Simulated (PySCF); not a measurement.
C4H4ClNSe at 2 levels of theory: results, times and hardware

C4H4ClNSe (SMILES Cc1cn[se]c1Cl) has 11 atoms, and is taken here as neutral and with spin multiplicity 1. An NMR calculation at the PBE0/pcSseg-0 level (91 basis functions) finished in 8.7 s in PySCF, on 1 thread of an Intel Xeon Platinum 8488C (Sapphire Rapids).

Neighbour distances include: N–Se 1.78 Å, C–Se 1.87 Å, C–Cl 1.71 Å, C–N 1.30 Å. TDDFT calculation with polarisability, run with PySCF 2.14.0 (with in-house routines). Settings: 6-31G (93 functions); density fitting. mPW1PW91 (3 singlets and 2 triplets; Tamm–Dancoff) took 12 s on 1 thread of an Intel Xeon Platinum 8488C (Sapphire Rapids). Result: lowest singlet excitation 5.10 eV, HOMO–LUMO gap 6.21 eV.

The geometry is the same as above. NMR calculation, computed with PySCF 2.14.0 (with in-house routines). Settings: pcSseg-0 (91 functions); density fitting. PBE0 took 8.7 s on 1 thread of an Intel Xeon Platinum 8488C (Sapphire Rapids). Result: mean C shielding 68.2 ppm, mean H shielding 29.08 ppm, HOMO–LUMO gap 6.24 eV.

Each time is the wall time of a single run on a shared host, where other jobs can slow it. The results hold for the settings shown, and need not be converged.
